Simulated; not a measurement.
# V4SnO12: results and run times by method

The system is a crystal of composition V4SnO12. A run at the r²SCAN level (17 atoms, 3×3×4 k mesh) took 47 s, on 1 thread of an AMD EPYC 9R45 (Zen 5). Every run below took under a minute.

Cell: 17 atoms, space group C2, edges of 6.925, 6.925 and 5.985 Å, angles of 105.5°, 105.5° and 83°, 15.65 Å³ per atom. Single points with forces, stress, populations, fields on a grid and field gradients, run with an electronic-structure code. Settings: a 3×3×4 k mesh; no spin polarisation. Each one ran with 1 thread of an AMD EPYC 9R45 (Zen 5).
- PBE (plane waves to 420 eV with PAW): 23 s; gap 2.41 eV, pressure −4.2 GPa, largest force 1.312 eV/Å
- r²SCAN (plane waves to 500 eV with PAW): 47 s; gap 2.74 eV, pressure −8.5 GPa, largest force 1.936 eV/Å

No cost ratio is given, since the runs differ in settings. The forces show that the atoms are well away from equilibrium.

The r²SCAN run was launched with `dft run input.yaml --threads 1 --pin off --max-ram 2560MiB --backend cpu --events-out ev --progress --plain --runs-dir out`.

Times are wall-clock times, each measured once on a host shared with other jobs, which makes it rough. The program was a development build of December 2026, and later builds may differ in speed. Gaps are read on the k mesh, which can miss the band edges. Results belong to these settings; their convergence is not shown here.
